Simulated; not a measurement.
# CH8ClNOSi2: results and run times by method

CH8ClNOSi2 (SMILES CN([SiH2]O)[SiH2]Cl) has 14 atoms, and is taken here as neutral and with spin multiplicity 1. A run at the CCSD(T)/def2-TZVPP level (331 basis functions) finished in 9.0 s, on one NVIDIA H100 GPU and 2 threads of an AMD EPYC 7R13 (Zen 3). Every run below took under ten seconds.

Neighbour distances include: Si–Cl 2.08 Å, Si–O 1.64 Å, Si–N 1.71 to 1.73 Å, C–N 1.46 Å. Single points, computed with an electronic-structure code. Each run used one NVIDIA H100 GPU and 2 threads of an AMD EPYC 7R13 (Zen 3).

| Method | Basis | Energy (hartree) | Correlation energy (hartree) | HOMO–LUMO gap (eV) | Dipole (D) | Wall time | Notes |
| --- | --- | --- | --- | --- | --- | --- | --- |
| PBE-D4 | def2-TZVPP (331 functions) | −1211.64284 | – | 5.54 | 1.77 | 3.7 s | also forces |
| r²SCAN-D4 | def2-TZVPP (331 functions) | −1212.16187 | – | 6.26 | 1.83 | 3.9 s | also forces |
| PBE0-D4 | def2-TZVPP (331 functions) | −1211.75244 | – | 7.75 | – | 3.0 s |  |
| ωB97M-V | def2-TZVPP (331 functions) | −1212.20078 | – | 11.68 | 1.85 | 3.1 s | also forces |
| ωB97X-V | def2-TZVPP (331 functions) | −1212.12358 | – | 12.12 | – | 4.4 s |  |
| B2PLYP | def2-TZVPP (331 functions) | −1211.83347 | – | – | – | 3.1 s | 18 frozen orbitals |
| MP2 | def2-QZVPP (621 functions) | −1210.65393 | −1.14546 | – | – | 4.7 s | 18 frozen orbitals |
| CCSD(T) | def2-TZVPP (331 functions) | −1210.63416 | −1.16570 | – | – | 9.0 s | 18 frozen orbitals |

No ratio to PBE-D4/def2-TZVPP is drawn for the higher levels, because of different settings or a GPU on a shared host.

The CCSD(T)/def2-TZVPP run was launched with `dft run in.yaml --threads 2 --pin off --events-out ev --progress --plain --max-ram 20480MiB --backend cuda --devices 0, --max-vram 18GiB`.

Times are wall-clock times, each measured once on a host shared with other jobs, which makes it rough. Other jobs may have used the GPU too. The times of the program are those of a development build of December 2026. Unless noted, its times include a search for a lower state from other starts. The results hold for the settings shown, and need not be converged.
